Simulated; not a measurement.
# Timings for C4H11BGe: HF and r²SCAN

C4H11BGe (SMILES [BH2][GeH2][CH]1CCC1) has 17 atoms, and is taken here as neutral and with spin multiplicity 1. A run at the r²SCAN-D4/def2-SVP level (157 basis functions) needed 1.2 s, on 4 threads of an Intel Xeon 6975P-C (Granite Rapids). Every run below took under ten seconds.

Neighbour distances include: Ge–C 2.00 Å, B–Ge 2.00 Å, C–C 1.53 Å, Ge–H 1.51 Å. Single points, run with an electronic-structure code. Hardware for each run: 4 threads of an Intel Xeon 6975P-C (Granite Rapids).
- r²SCAN-D4 (def2-SVP, 157 functions; no search from other starts): 1.2 s; energy −2260.29735 hartree
- HF (STO-3G, 54 functions): 0.24 s; energy −2232.14019 hartree

No cost ratio is given, since the runs differ in settings.

The r²SCAN-D4/def2-SVP run was launched with `dft run input.yaml --threads 4 --pin off --max-ram 7830MiB --events-out events.jsonl --progress --plain --runs-dir runs`.

Each time is the wall time of a single run on a host shared with other jobs, which makes it rough. The program was a development build of December 2026, and later builds may differ in speed. Unless noted, its times include a search for a lower state from other starts. Results belong to these settings; their convergence is not shown here.
